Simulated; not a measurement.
How long does PBE0 take for ZnNH5O?

ZnNH5O has 8 atoms, and is taken here as neutral and with spin multiplicity 1. A geometry optimisation at the PBE0-D4/def2-SVP level (84 basis functions) needed 39 s, on 2 threads of an Arm Neoverse V1.

Neighbour distances at the start: Zn–O 1.77 Å, Zn–H 1.53 Å, O–H 0.96 Å, N–H 1.02 Å. No bond of normal length joins ZnH2O and NH3, which come within 1.93 Å. Geometry optimisation, run with an electronic-structure code. Settings: def2-SVP (84 functions). PBE0-D4 took 39 s on 2 threads of an Arm Neoverse V1. Result: energy −1911.64530 hartree, dipole 2.94 D.

Neighbour distances at the start: Zn–O 1.79 Å, Zn–H 1.54 Å, O–H 0.94 Å, N–H 1.01 Å. No bond of normal length joins ZnH2O and NH3, which come within 1.93 Å. Geometry optimisation, computed with an electronic-structure code. Settings: def2-SVP (84 functions). HF took 14 s on 1 thread of an Intel Xeon 6975P-C (Granite Rapids). Result: energy −1909.68882 hartree, dipole 6.50 D.

The PBE0-D4 run was launched with:
    dft run input.yaml --threads 2 --pin off --max-ram 3072MiB --backend cpu --events-out ev --progress --plain --runs-dir out

Times are wall-clock times, each measured once on a host shared with other jobs, which makes it rough. The program was a development build of December 2026, and later builds may differ in speed. Unless noted, its times include a search for a lower state from other starts. The results hold for the settings shown, and need not be converged.
